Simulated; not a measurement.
# C20H12Se5: results and run times by method

C20H12Se5 (SMILES c1c[se]c(-c2ccc(-c3ccc(-c4ccc(-c5ccc[se]5)[se]4)[se]3)[se]2)c1) has 37 atoms, and is taken here as neutral and with spin multiplicity 1. A run at the RPA@PBE/def2-SVP level (500 basis functions) finished in 13 s, on one NVIDIA H100 GPU and 2 threads of an AMD EPYC 7R13 (Zen 3), building on an earlier run. Every run below took under a minute.

Neighbour distances: C–Se 1.87 to 1.90 Å, C–C 1.38 to 1.44 Å, C–H 1.10 Å. Single points, run with an electronic-structure code. Settings: no search from other starts; started from an earlier run. Each one ran with one NVIDIA H100 GPU and 2 threads of an AMD EPYC 7R13 (Zen 3).

| Method | Basis | Energy (hartree) | Correlation energy (hartree) | HOMO–LUMO gap (eV) | Dipole (D) | Wall time | Notes |
| --- | --- | --- | --- | --- | --- | --- | --- |
| PBE-D4 | def2-TZVP (932 functions) | −12774.66218 | – | 1.45 | 0.34 | 8.0 s | density fitting; also forces |
| r²SCAN-D4 | def2-TZVP (932 functions) | −12776.88831 | – | 1.56 | – | 6.5 s | density fitting |
| HF | def2-TZVP (932 functions) | −12763.68914 | – | 6.81 | – | 5.5 s | density fitting |
| PBE0-D4 | def2-TZVP (932 functions) | −12775.06746 | – | 2.65 | – | 6.0 s | density fitting |
| r²SCAN0-D4 | def2-TZVP (932 functions) | −12776.73759 | – | 2.72 | – | 8.5 s | density fitting |
| MP2 | def2-SVP (500 functions) | −12765.19040 | −3.81732 | – | – | 14 s | 65 frozen orbitals |
| RPA@PBE | def2-SVP (500 functions) | −12766.80539 | −5.65661 | – | – | 13 s | 65 frozen orbitals |

No ratio to PBE-D4/def2-TZVP is drawn for the higher levels, since the runs differ in settings.

The RPA@PBE/def2-SVP run was launched with `dft run in.yaml --threads 2 --pin off --events-out ev --progress --plain --max-ram 22528MiB --backend cuda --devices 0, --max-vram 18GiB`.

Times are wall-clock times, each measured once on a shared host, where other jobs can slow it. Other jobs may have used the GPU too. The times of the program are those of a development build of December 2026. The results hold for the settings shown, and need not be converged.
